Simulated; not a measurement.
# What HF and r²SCAN cost for Ga2H3OF

Ga2H3OF (SMILES [OH][Ga+][GaH2-][F]) has 7 atoms, and is taken here as neutral and with spin multiplicity 1. A run at the r²SCAN-D4/def2-SVP level (107 basis functions) needed 0.84 s, on 2 threads of an Intel Xeon 6975P-C (Granite Rapids).

Neighbour distances include: Ga–Ga 2.84 Å, Ga–F 1.74 Å, Ga–O 1.72 Å, Ga–H 1.55 Å. Single points, run with an electronic-structure code. Each one ran with 2 threads of an Intel Xeon 6975P-C (Granite Rapids).
- r²SCAN-D4 (def2-SVP, 107 functions; no search from other starts): 0.84 s; energy −4025.91108 hartree, HOMO–LUMO gap 4.93 eV
- HF (STO-3G, 49 functions): 0.24 s; energy −3975.36311 hartree

No ratio is drawn from the two times, since the runs differ in settings.

The r²SCAN-D4/def2-SVP run was launched with `dft run input.yaml --threads 2 --pin off --max-ram 4350MiB --events-out events.jsonl --progress --plain --runs-dir runs`.

Each time is the wall time of a single run on a shared host, where other jobs can slow it. The times of the program are those of a development build of December 2026. Unless noted, its times include a search for a lower state from other starts. The results hold for the settings shown, and need not be converged.
